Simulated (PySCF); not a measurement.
# The cost of calculations on C2H6BNO

C2H6BNO (SMILES CC#[N+][BH2-]O) has 11 atoms, and is taken here as neutral and with spin multiplicity 1. A run at the B2PLYP/def2-TZVP level (191 basis functions) took 1.9 min in PySCF, on 1 thread of an Intel Xeon at 2.7 GHz. Every run below took under five minutes.

Neighbour distances include: C–N 1.15 Å, B–O 1.43 Å, C–C 1.43 Å, B–N 1.59 Å. Single points, run with PySCF 2.14.0. Each one ran with 1 thread of an Intel Xeon at 2.7 GHz.

| Method | Basis | Energy (hartree) | Correlation energy (hartree) | HOMO–LUMO gap (eV) | Dipole (D) | Wall time | Notes |
| --- | --- | --- | --- | --- | --- | --- | --- |
| PBE | cc-pVDZ (100 functions) | −234.36348 | – | 4.05 | 6.81 | 54 s | also forces |
| HF | def2-SVP (100 functions) | −233.05335 | – | 14.07 | 8.03 | 14 s | also forces |
| B3LYP | 6-31G* (87 functions) | −234.65274 | – | 6.13 | 7.17 | 37 s | Cartesian functions; also forces |
| M06-2X | cc-pVDZ (100 functions) | −234.56788 | – | 8.99 | 7.38 | 67 s | also forces |
| PBE0 | def2-SVP (100 functions) | −234.19914 | – | 6.52 | 7.30 | 61 s | also forces |
| B2PLYP | def2-TZVP (191 functions) | −234.55665 | – | – | – | 1.9 min | 5 frozen orbitals |
| MP2 | STO-3G (31 functions) | −230.51665 | −0.27559 | – | – | 2.8 s | 5 frozen orbitals; also forces |

With matching settings and hardware, M06-2X/cc-pVDZ took about 1.2 times as long as PBE/cc-pVDZ. No ratio to PBE/cc-pVDZ is drawn for the other higher levels, since the runs differ in settings.

Another geometry was used too. Neighbour distances include: C–N 1.15 Å, B–O 1.42 Å, C–C 1.45 Å, B–N 1.65 Å. NMR calculations, run with PySCF 2.14.0 (with in-house routines). Settings: pcSseg-2 (264 functions); density fitting. Hardware for each run: 1 thread of an Intel Xeon Platinum 8259CL (Cascade Lake).

| Method | Mean C shielding (ppm) | Mean H shielding (ppm) | HOMO–LUMO gap (eV) | Wall time |
| --- | --- | --- | --- | --- |
| PBE | 120.2 | 28.85 | 4.23 | 66 s |
| B3LYP | 119.8 | 29.13 | 6.15 | 33 s |

No ratio is drawn from the two times, because of possibly different loads on the hosts.

The B2PLYP/def2-TZVP run was launched with `OMP_NUM_THREADS=1 python calc.py`.

Times are wall-clock times, each measured once on a shared host, where other jobs can slow it. The results hold for the settings shown, and need not be converged.
